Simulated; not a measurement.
# C5H15NSn at 3 levels of theory: results, times and hardware

C5H15NSn has 22 atoms, and is taken here as neutral and with spin multiplicity 3, which need not be its ground state. A run at the PBE0-D4/def2-TZVP level (326 basis functions) finished in 4.5 s, on one NVIDIA H100 GPU and 2 threads of an AMD EPYC 7R13 (Zen 3). Every run below took under ten seconds.

Neighbour distances: Sn–N 2.06 Å, Sn–C 2.15 to 2.16 Å, C–N 1.44 Å, C–H 1.10 to 1.12 Å. Single points, computed with an electronic-structure code. Settings: def2-TZVP (326 functions); unrestricted; no search from other starts; core potential. Each one ran with one NVIDIA H100 GPU and 2 threads of an AMD EPYC 7R13 (Zen 3).

| Method | Energy (hartree) | Wall time | Notes |
| --- | --- | --- | --- |
| PBE-D4 | −468.19145 | 3.8 s | started from an earlier run |
| r²SCAN-D4 | −468.45579 | 4.3 s | started from an earlier run |
| PBE0-D4 | −468.23152 | 4.5 s |  |

No ratio to PBE-D4 is drawn for r²SCAN-D4 or PBE0-D4, because of different settings or a start from an earlier run.

The PBE0-D4 run was launched with `dft run in.yaml --threads 2 --pin off --events-out ev --progress --plain --max-ram 22528MiB --backend cuda --devices 0, --max-vram 18GiB`.

Times are wall-clock times, each measured once on a shared host, where other jobs can slow it. Other jobs may have used the GPU too. The times of the program are those of a development build of December 2026. The results hold for the settings shown, and need not be converged.
